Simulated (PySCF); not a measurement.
RaNH6 at 2 levels of theory: results, times and hardware

RaNH6 has 8 atoms, and is taken here with a charge of −1 and with spin multiplicity 1. A run at the CAM-B3LYP level (84 basis functions) took 3.1 s in PySCF, on 2 threads of an Intel Xeon 6975P-C (Granite Rapids), building on an earlier run. Every run below took under ten seconds.

Neighbour distances: Ra–N 2.94 Å, Ra–H 2.60 Å, N–H 1.02 Å. Single points with forces, computed with PySCF 2.14.0. Settings: Ra CRENBL with ECP78, H def2-SVP, N def2-SVP (84 functions); density fitting; started from an earlier run. Each run used 2 threads of an Intel Xeon 6975P-C (Granite Rapids).

Method     Energy (hartree)  HOMO–LUMO gap (eV)  Wall time
CAM-B3LYP  −82.29330         5.09                3.1 s
ωB97X      −82.33761         6.82                3.1 s

No cost ratio is given, because of a start from an earlier run.

The CAM-B3LYP run was launched with:
    OMP_NUM_THREADS=2 python run.py

Times are wall-clock times, each measured once on a host shared with other jobs, which makes it rough. The results hold for the settings shown, and need not be converged.
